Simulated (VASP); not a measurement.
# How long does r²SCAN take for AcAs?

The system is a crystal of composition AcAs. A run at the r²SCAN level (2 atoms, 10×10×10 k mesh) finished in 9.9 min in VASP, with 1 MPI rank on an Intel Xeon (Emerald Rapids).

Cell: 2 atoms, space group Fm-3m, edges of 4.556 Å, angles of 60°, 33.42 Å³ per atom. Single points with forces and stress, computed with VASP 6.6.1. Settings: no spin polarisation.

| Method | Basis | k mesh | Gap (eV) | Pressure (GPa) | Wall time | Hardware |
| --- | --- | --- | --- | --- | --- | --- |
| PBE | PAW (Ac, As), 500 eV | 8×8×8 | none | −0.1 | 60 s | 1 MPI rank, Intel Xeon |
| r²SCAN | PAW (Ac, As), 800 eV | 10×10×10 | 0.34 | 0.1 | 9.9 min | 1 MPI rank, Intel Xeon (Emerald Rapids) |

No cost ratio is given, since the runs differ in hardware and settings. The time of r²SCAN includes a first step with PBE, which took 2.5 min.

Each step of the r²SCAN run was launched with `mpirun -np 1 vasp_std > vasp.out`.

Each time is the wall time of a single run on a shared host, where other jobs can slow it. Gaps are read on the k mesh, which can miss the band edges. The results hold for the settings shown, and need not be converged.
